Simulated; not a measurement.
# How long does HSE06 take for MgSi24?

The system is a supercell of composition MgSi24 with a charge of +2 per cell. A run at the HSE06 level (25 atoms, 1×1×1 shifted k mesh) took 6.5 s, on one NVIDIA H100 GPU and 4 threads of an AMD EPYC 7R13 (Zen 3). Every run below took under a minute.

Cell: 25 atoms, edges of 7.683, 7.683 and 11.525 Å, angles of 60°, 19.24 Å³ per atom. Single points with forces, populations and analysis of states, computed with an electronic-structure code. Settings: a 1×1×1 shifted k mesh; no spin polarisation; symmetry off.
- r²SCAN (plane waves to 500 eV with PAW): 10 s on 4 threads of an AMD EPYC 7R13 (Zen 3); gap 1.19 eV, largest force 0.115 eV/Å
- HSE06 (plane waves to 420 eV with PAW): 6.5 s on one NVIDIA H100 GPU and 4 threads of an AMD EPYC 7R13 (Zen 3); largest force 0.129 eV/Å

No cost ratio is given, since the runs differ in hardware and settings. At one k point in this cell, the results of HSE06 may be off.

The HSE06 run was launched with `dft run in.yaml --threads 4 --pin off --max-ram 42750MiB --runs-dir r --events-out ev --progress --plain --backend cuda --devices 0, --max-vram 37GiB`.

Times are wall-clock times, each measured once on a shared host, where other jobs can slow it. Other jobs may have used the GPU too. The program was a development build of December 2026, and later builds may differ in speed. Gaps lie between the cell's highest filled and lowest empty level on the k mesh. The 1×1×1 mesh is coarse, and a denser one would cost more. Results belong to these settings; their convergence is not shown here.
